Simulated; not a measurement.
# How long does G₀W₀@PBE take for TlInO2?

The system is a crystal of composition TlInO2. A run at the G₀W₀@PBE level (4 atoms, 4×4×4 k mesh) finished in 5.3 min, on 2 threads of an Intel Xeon 6975P-C (Granite Rapids). Every run below took under ten minutes.

Cell: 4 atoms, space group R-3m, edges of 6.727 Å, angles of 28.7°, 15.46 Å³ per atom. Single points, run with an electronic-structure code. Settings: no spin polarisation.

| Method | Basis | k mesh | Gap (eV) | Pressure (GPa) | Largest force (eV/Å) | Wall time | Hardware | Notes |
| --- | --- | --- | --- | --- | --- | --- | --- | --- |
| PBE | PAW, 420 eV | 6×6×6 | 0.80 | 4.4 | 0.224 | 1.7 s | 4 threads, Arm Neoverse N1 | also forces and stress |
| r²SCAN | PAW, 500 eV | 8×8×8 | 1.02 | 0.0 | 0.003 | 7.1 s | 2 threads, Arm Neoverse V1 | also forces and stress |
| HSE06 | PAW, 420 eV | 4×4×4 | 1.40 | −0.3 | 0.091 | 26 s | 4 threads, Arm Neoverse N1 | also forces, stress and fields on a grid |
| HSE06 | PAW, 420 eV | 6×6×6 | 1.48 | −0.3 | 0.087 | 1.9 min | 4 threads, Arm Neoverse V1 | also forces, stress and bands on a path |
| G₀W₀@HSE06 | PAW, 420 eV | 4×4×4 | 1.46 | – | – | 3.6 min | 2 threads, Intel Xeon 6975P-C (Granite Rapids) | 232 empty bands; screening to 140 eV; contour deformation |
| G₀W₀@LDA | PAW, 420 eV | 4×4×4 | 1.20 | – | – | 1.8 min | 2 threads, Intel Xeon 6975P-C (Granite Rapids) | 232 empty bands; screening to 140 eV; contour deformation |
| G₀W₀@PBE | PAW, 420 eV | 4×4×4 | 1.18 | – | – | 5.3 min | 2 threads, Intel Xeon 6975P-C (Granite Rapids) | 427 empty bands; screening to 210 eV; contour deformation |

No ratio to PBE is drawn for the higher levels, since the runs differ in hardware or settings. The gap is 0.68 eV wider with HSE06 (6×6×6 mesh) than with PBE. The 1.46 eV of G₀W₀@HSE06 is a quasiparticle gap; its starting point has 1.40 eV.

Starting cell: 4 atoms, space group R-3m, edges of 6.814 Å, angles of 28.7°, 16.17 Å³ per atom. Relaxations at fixed volume, computed with an electronic-structure code. Settings: an 8×8×8 k mesh; no spin polarisation. Each run used 4 threads of an Arm Neoverse V2.

| Method | Basis | Gap (eV) | Wall time |
| --- | --- | --- | --- |
| BLYP-D3(BJ) | PAW, 420 eV | 0.86 | 5.2 s |
| r²SCAN | PAW, 500 eV | 1.02 | 12 s |

No ratio is drawn from the two times, since the runs differ in settings.

The G₀W₀@PBE run was launched with `dft run input.yaml --threads 2 --pin off --max-ram 3686MiB --backend cpu --events-out ev --progress --plain --runs-dir out`.

Each time is the wall time of a single run on a shared host, where other jobs can slow it. The times of the program are those of a development build of December 2026. Gaps are read on the k mesh, which can miss the band edges. The results hold for the settings shown, and need not be converged.
